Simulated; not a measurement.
# How long does CCSD(T) take for CH3BSi?

CH3BSi (SMILES C[B-]#[Si]) has 6 atoms, and is taken here with a charge of −1 and with spin multiplicity 2. A run at the CCSD(T)/def2-SVPD level (88 basis functions) needed 25 s, on 2 threads of an AMD EPYC 7R43 (Zen 3). Every run below took under a minute.

Neighbour distances: B–Si 1.84 Å, B–C 1.57 Å, C–H 1.11 Å. Single points, run with an electronic-structure code. Settings: unrestricted. Hardware for each run: 2 threads of an AMD EPYC 7R43 (Zen 3).
- MP2 (def2-TZVPPD, 173 functions; 7 frozen orbitals): 57 s; energy −353.54342 hartree, correlation energy −0.37262 hartree
- CCSD(T) (def2-SVPD, 88 functions; 7 frozen orbitals): 25 s; energy −353.37751 hartree, correlation energy −0.37744 hartree

No ratio is drawn from the two times, since the runs differ in settings. ⟨S²⟩ of the unrestricted determinant reaches 0.96, against 0.75 for a pure spin state. The T1 diagnostic reaches 0.048, so coupled cluster is less dependable here than usual.

The CCSD(T)/def2-SVPD run was launched with `dft run input.yaml --threads 2 --pin off --max-ram 4350MiB --events-out events.jsonl --progress --plain --runs-dir runs`.

Each time is the wall time of a single run on a shared host, where other jobs can slow it. The times of the program are those of a development build of December 2026. Unless noted, its times include a search for a lower state from other starts. The results hold for the settings shown, and need not be converged.
